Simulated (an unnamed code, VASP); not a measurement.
# The cost of calculations on LaSe2

The system is a crystal of composition LaSe2. A relaxation of cell and atoms at the r²SCAN+rVV10 level (6 atoms, 4×4×6 k mesh) took 80 min in VASP, with 1 MPI rank on an Intel Xeon.

Starting cell: 6 atoms, space group P4_2/mnm, edges of 6.853, 6.853 and 4.485 Å, angles of 90°, 35.10 Å³ per atom. Relaxation of cell and atoms, run with VASP 6.6.1. Settings: plane waves to 550 eV with PAW (La, Se); a 4×4×6 k mesh; no spin polarisation. r²SCAN+rVV10 took 80 min with 1 MPI rank on an Intel Xeon. Result: relaxed volume 36.12 Å³/atom, no gap.

The time of r²SCAN+rVV10 includes a first relaxation with PBE, which took 13 min.

Starting cell: 6 atoms, space group P4_2/mnm, edges of 6.181, 6.181 and 4.132 Å, angles of 90°, 26.31 Å³ per atom. Relaxation of cell and atoms, run with the unnamed code. Settings: plane waves to 420 eV with PAW; a 4×4×6 k mesh; no spin polarisation; PBEsol. Result: relaxed volume 35.10 Å³/atom, no gap.

Each step of the r²SCAN+rVV10 run was launched with `mpirun -np 1 vasp_std > vasp.out`.

Each time is the wall time of a single run on a host shared with other jobs, which makes it rough. The results hold for the settings shown, and need not be converged.
